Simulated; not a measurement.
# SbS at 2 levels of theory: results, times and hardware

The system is a crystal of composition SbS. A run at the r²SCAN level (12 atoms, 12×12×2 k mesh) finished in 66 s, on 1 thread of an Intel Xeon Platinum 8559C (Emerald Rapids). Every run below took under five minutes.

Cell: 12 atoms, space group P-3m1, edges of 3.968, 3.968 and 25.875 Å, angles of 90°, 90° and 120°, 29.40 Å³ per atom. Single points with forces and stress, run with an electronic-structure code. Settings: no spin polarisation. Each one ran with 1 thread of an Intel Xeon Platinum 8559C (Emerald Rapids).

| Method | Basis | k mesh | Gap (eV) | Pressure (GPa) | Largest force (eV/Å) | Wall time |
| --- | --- | --- | --- | --- | --- | --- |
| PBE | PAW, 420 eV | 6×6×1 | 0.19 | 0.0 | 0.139 | 5.9 s |
| r²SCAN | PAW, 500 eV | 12×12×2 | 0.10 | −1.1 | 0.334 | 66 s |

No ratio is drawn from the two times, since the runs differ in settings.

The r²SCAN run was launched with `dft run input.yaml --threads 1 --pin off --max-ram 2560MiB --backend cpu --events-out ev --progress --plain --runs-dir out`.

Each time is the wall time of a single run on a shared host, where other jobs can slow it. The program was a development build of December 2026, and later builds may differ in speed. Gaps are read on the k mesh, which can miss the band edges. The results hold for the settings shown, and need not be converged.
